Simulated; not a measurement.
# C6H7NS at 2 levels of theory: results, times and hardware

C6H7NS (SMILES C=CC1=NC=C(S)C1) has 15 atoms, and is taken here as neutral and with spin multiplicity 1. A run at the r²SCAN-D4/def2-SVP level (151 basis functions) needed 12 s, on 2 threads of an Intel Xeon at 2.5 GHz (Skylake/Cascade Lake). Every run below took under a minute.

Neighbour distances include: C–S 1.74 Å, C–N 1.30 to 1.37 Å, C–C 1.33 to 1.51 Å, S–H 1.33 Å. Single points, computed with an electronic-structure code. Hardware for each run: 2 threads of an Intel Xeon at 2.5 GHz (Skylake/Cascade Lake).

| Method | Basis | Energy (hartree) | HOMO–LUMO gap (eV) | Wall time | Notes |
| --- | --- | --- | --- | --- | --- |
| r²SCAN-D4 | def2-SVP (151 functions) | −685.21237 | 2.63 | 12 s | no search from other starts |
| HF | STO-3G (51 functions) | −675.33544 | – | 2.6 s |  |

No ratio is drawn from the two times, since the runs differ in settings.

The r²SCAN-D4/def2-SVP run was launched with `dft run input.yaml --threads 2 --pin off --max-ram 5220MiB --events-out events.jsonl --progress --plain --runs-dir runs`.

Times are wall-clock times, each measured once on a host shared with other jobs, which makes it rough. The program was a development build of December 2026, and later builds may differ in speed. Unless noted, its times include a search for a lower state from other starts. The results hold for the settings shown, and need not be converged.
